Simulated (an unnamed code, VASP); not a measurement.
The cost of calculations on Si30Cl2

The system is a slab of composition Si30Cl2. A run at the HSE06 level (32 atoms, 4×4×1 k mesh) needed 37 s in the unnamed code, on one NVIDIA GB300 GPU and 8 threads of an Arm Neoverse V2.

Cell: 32 atoms, edges of 3.842, 3.842 and 60.197 Å, angles of 90°, 90° and 120°. Single points with forces, populations and analysis of states, computed with the unnamed code. Settings: a 4×4×1 k mesh; no spin polarisation. Each run used one NVIDIA GB300 GPU and 8 threads of an Arm Neoverse V2.

Method  Basis        Gap (eV)  Largest force (eV/Å)  Wall time
r²SCAN  PAW, 500 eV  0.91      0.044                 4.8 s
HSE06   PAW, 420 eV  1.32      0.119                 37 s

No cost ratio is given, since the runs differ in settings.

The cell is the same as above. Single point with forces and stress, computed with VASP 6.6.1. Settings: plane waves to 400 eV with PAW (Cl, Si); a 6×6×1 k mesh; no spin polarisation. PBEsol result: gap 0.59 eV, largest force 0.032 eV/Å.

Each time is the wall time of a single run on a shared host, where other jobs can slow it. Other jobs may have used the GPU too. The times of the unnamed code are those of a development build of December 2026. Gaps lie between the cell's highest filled and lowest empty level on the k mesh. Results belong to these settings; their convergence is not shown here.
